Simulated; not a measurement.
# How long does r²SCAN take for AlN?

The system is a periodic cell of composition AlN. A run at the r²SCAN level (96 atoms, 1×1×1 shifted k mesh) needed 51 s, on 7 threads of an Arm Neoverse V2.

Cell: 96 atoms, space group P1, edges of 9.341, 10.787 and 9.967 Å, angles of 90°, 10.46 Å³ per atom. Single points with forces, populations and analysis of states, computed with an electronic-structure code. Settings: a 1×1×1 shifted k mesh; no spin polarisation; symmetry off. Each one ran with 7 threads of an Arm Neoverse V2.

| Method | Basis | Gap (eV) | Largest force (eV/Å) | Wall time |
| --- | --- | --- | --- | --- |
| PBE | PAW, 420 eV | 3.25 | 12.839 | 31 s |
| r²SCAN | PAW, 500 eV | 3.79 | 13.127 | 51 s |

No ratio is drawn from the two times, since the runs differ in settings. The forces show that the atoms are well away from equilibrium.

Times are wall-clock times, each measured once on a host shared with other jobs, which makes it rough. The times of the program are those of a development build of December 2026. Gaps are read on the k mesh, which can miss the band edges. Results belong to these settings; their convergence is not shown here.
